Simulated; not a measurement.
# C2HFMgO: results and run times by method

C2HFMgO (SMILES C#C[O][Mg][F]) has 6 atoms, and is taken here as neutral and with spin multiplicity 1. A run at the CCSD(T)/def2-TZVP level (162 basis functions) needed 33 s, on 2 threads of an Intel Xeon at 2.5 GHz (Skylake/Cascade Lake).

Neighbour distances include: Mg–F 1.75 Å, Mg–O 1.79 Å, C–O 1.27 Å, C–C 1.21 Å. Single points, run with an electronic-structure code. Each run used 2 threads of an Intel Xeon at 2.5 GHz (Skylake/Cascade Lake).

| Method | Basis | Energy (hartree) | Correlation energy (hartree) | HOMO–LUMO gap (eV) | Dipole (D) | Wall time | Notes |
| --- | --- | --- | --- | --- | --- | --- | --- |
| PBE0 | def2-TZVPD (198 functions) | −451.71989 | – | 4.50 | 1.10 | 13 s | also forces |
| CCSD(T) | def2-TZVP (162 functions) | −451.38934 | −1.01995 | – | – | 33 s | 5 frozen orbitals |

No ratio is drawn from the two times, since the runs differ in settings.

Another geometry was used too. Neighbour distances include: Mg–F 1.72 Å, Mg–O 1.79 Å, C–O 1.25 Å, C–C 1.21 Å. Single point, computed with an electronic-structure code. Settings: def2-SVP (79 functions); no search from other starts. r²SCAN-D4 took 2.0 s on 2 threads of an Intel Xeon at 2.5 GHz (Skylake/Cascade Lake). Result: energy −451.54226 hartree.

The CCSD(T)/def2-TZVP run was launched with `dft run input.yaml --threads 2 --pin off --max-ram 4350MiB --events-out events.jsonl --progress --plain --runs-dir runs`.

Each time is the wall time of a single run on a host shared with other jobs, which makes it rough. The times of the program are those of a development build of December 2026. Unless noted, its times include a search for a lower state from other starts. The results hold for the settings shown, and need not be converged.
